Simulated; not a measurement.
# The cost of calculations on Zr32N2O62

The system is a supercell of composition Zr32N2O62. A run at the HSE06 level (96 atoms, 1×1×1 shifted k mesh) took 33 s, on one NVIDIA GB200 GPU and 8 threads of an Arm Neoverse V2.

Cell: 96 atoms, edges of 10.256, 10.423 and 10.590 Å, angles of 90°, 99.6° and 90°, 11.63 Å³ per atom. Single point with forces, populations and analysis of states, run with an electronic-structure code. Settings: plane waves to 420 eV with PAW; a 1×1×1 shifted k mesh; no spin polarisation; symmetry off. HSE06 took 33 s on one NVIDIA GB200 GPU and 8 threads of an Arm Neoverse V2. Result: gap 3.94 eV, largest force 0.273 eV/Å.

Starting cell: 96 atoms, edges of 10.256, 10.423 and 10.590 Å, angles of 90°, 99.6° and 90°, 11.63 Å³ per atom. Its atoms' positions may differ from those above. Relaxation of the atoms, run with an electronic-structure code. Further output: populations. Settings: plane waves to 420 eV with PAW; a 1×1×1 shifted k mesh; no spin polarisation; symmetry off. PBEsol took 13 s on one NVIDIA GB200 GPU and 8 threads of an Arm Neoverse V2. Result: gap 2.61 eV.

The HSE06 run was launched with `dft run in.yaml --threads 8 --pin off --max-ram 118750MiB --runs-dir r --events-out ev --progress --plain --backend cuda --devices 0, --max-vram 170GiB`.

Times are wall-clock times, each measured once on a host shared with other jobs, which makes it rough. Other jobs may have used the GPU too. The times of the program are those of a development build of December 2026. Gaps lie between the cell's highest filled and lowest empty level on the k mesh. The results hold for the settings shown, and need not be converged.
